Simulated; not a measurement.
# Timings for Ba8Ti7BO24: PBEsol and r²SCAN

The system is a supercell of composition Ba8Ti7BO24. A run at the r²SCAN level (40 atoms, 1×1×1 shifted k mesh) took 44 s, on 7 threads of an Arm Neoverse V2.

Starting cell: 40 atoms, edges of 7.940 Å, angles of 90°, 12.52 Å³ per atom. Relaxation of the atoms, computed with an electronic-structure code. Further output: populations. Settings: plane waves to 420 eV with PAW; a 1×1×1 shifted k mesh; spin-polarised; symmetry off. PBEsol took 2.1 min on 7 threads of an Arm Neoverse V2. Result: gap 0.09 eV, net moment 1.00 μB.

Cell: 40 atoms, edges of 7.940 Å, angles of 90°, 12.52 Å³ per atom. Its atoms' positions may differ from those above. Single point with forces, populations and analysis of states, run with an electronic-structure code. Settings: plane waves to 500 eV with PAW; a 1×1×1 shifted k mesh; spin-polarised; symmetry off. r²SCAN took 44 s on 7 threads of an Arm Neoverse V2. Result: gap 0.12 eV, largest force 0.261 eV/Å, net moment 1.00 μB.

The r²SCAN run was launched with `dft run in.yaml --threads 7 --pin off --max-ram 13300MiB --runs-dir r --events-out ev --progress --plain`.

Times are wall-clock times, each measured once on a shared host, where other jobs can slow it. The times of the program are those of a development build of December 2026. With spin, its times can include a search for a lower state. Gaps lie between the cell's highest filled and lowest empty level on the k mesh. The 1×1×1 mesh is coarse, and a denser one would cost more. The results hold for the settings shown, and need not be converged.
